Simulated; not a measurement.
# Timings for Ge2S5: PBE, RPA@PBE and more

Ge2S5 has 7 atoms, and is taken here with a charge of −1 and with spin multiplicity 2. A run at the RPA@PBE/def2-SVPD level (211 basis functions) took 38 s, on 4 threads of an Intel Xeon at 2.5 GHz, building on an earlier run. Every run below took under a minute.

Neighbour distances: Ge–S 2.16 to 2.33 Å, S–S 2.11 Å. Single points, computed with an electronic-structure code. Settings: unrestricted; no search from other starts. Each run used 4 threads of an Intel Xeon at 2.5 GHz.

| Method | Basis | Energy (hartree) | Correlation energy (hartree) | Wall time | Notes |
| --- | --- | --- | --- | --- | --- |
| PBE-D4 | def2-SVP (154 functions) | −6142.61837 | – | 9.6 s | started from an earlier run; also forces |
| r²SCAN-D4 | def2-SVP (154 functions) | −6143.94160 | – | 27 s | started from an earlier run |
| HF | STO-3G (81 functions) | −6069.39670 | – | 13 s |  |
| PBE0-D4 | def2-SVP (154 functions) | −6142.86653 | – | 19 s | started from an earlier run |
| MP2 | def2-SVPD (211 functions) | −6138.58358 | −1.10938 | 59 s | 43 frozen orbitals; started from an earlier run |
| RPA@PBE | def2-SVPD (211 functions) | −6139.10703 | −1.74626 | 38 s | 43 frozen orbitals; started from an earlier run |

No ratio to PBE-D4/def2-SVP is drawn for the higher levels, since the runs differ in settings. The highest filled level lies above zero in at least one run, where the extra charge is then held only by the finite basis.

The RPA@PBE/def2-SVPD run was launched with `dft run in.yaml --threads 4 --pin off --events-out ev --progress --plain --max-ram 4787MiB`.

Times are wall-clock times, each measured once on a host shared with other jobs, which makes it rough. The times of the program are those of a development build of December 2026. Results belong to these settings; their convergence is not shown here.
